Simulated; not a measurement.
# How long does CCSD(T) take for InPF6?

InPF6 has 8 atoms, and is taken here as neutral and with spin multiplicity 3, which need not be its ground state. A run at the CCSD(T)/def2-SVP level (128 basis functions) took 4.6 min, on 2 threads of an Arm Neoverse V2.

Neighbour distances: In–F 1.96 to 2.18 Å, P–F 1.59 to 1.87 Å. Single points, run with an electronic-structure code. Settings: unrestricted; core potential. Hardware for each run: 2 threads of an Arm Neoverse V2.

| Method | Basis | Energy (hartree) | Correlation energy (hartree) | Wall time | Notes |
| --- | --- | --- | --- | --- | --- |
| MP2 | def2-TZVPP (278 functions) | −1128.92127 | −1.91607 | 27 s | 15 frozen orbitals |
| CCSD(T) | def2-SVP (128 functions) | −1127.42861 | −1.33965 | 4.6 min | 15 frozen orbitals |

No cost ratio is given, since the runs differ in settings.

The CCSD(T)/def2-SVP run was launched with `dft run input.yaml --threads 2 --pin off --max-ram 6090MiB --events-out events.jsonl --progress --plain --runs-dir runs`.

Times are wall-clock times, each measured once on a host shared with other jobs, which makes it rough. The program was a development build of December 2026, and later builds may differ in speed. Unless noted, its times include a search for a lower state from other starts. The results hold for the settings shown, and need not be converged.
